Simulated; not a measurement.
CuCl: results and run times by method

The system is a sheet of composition CuCl. A run at the HSE06 level (2 atoms, 6×6×1 k mesh) took 8.8 min, on 1 thread of an Intel Xeon 6975P-C (Granite Rapids).

Cell: 2 atoms, edges of 3.415, 3.415 and 23.800 Å, angles of 90°. Single points with forces and stress, run with an electronic-structure code. Settings: no spin polarisation.

Method  Basis              k mesh  Gap (eV)  Wall time  Hardware                                                 Notes
PBE     all-electron LAPW  8×8×1   0.34      10 s       4 threads, Intel Xeon at 2.5 GHz (Skylake/Cascade Lake)
PBEsol  all-electron LAPW  8×8×1   0.29      9.8 s      4 threads, Intel Xeon at 2.5 GHz (Skylake/Cascade Lake)
HSE06   PAW, 420 eV        6×6×1   2.11      8.8 min    1 thread, Intel Xeon 6975P-C (Granite Rapids)            also bands on a path, DOS, populations and fields on a grid

No ratio to PBE is drawn for HSE06, since the runs differ in hardware and settings.

The HSE06 run was launched with:
    dft run input.yaml --threads 1 --pin off --max-ram 2048MiB --backend cpu --events-out ev --progress --plain --runs-dir out

Each time is the wall time of a single run on a host shared with other jobs, which makes it rough. The program was a development build of December 2026, and later builds may differ in speed. Gaps are read on the k mesh, which can miss the band edges. The results hold for the settings shown, and need not be converged.
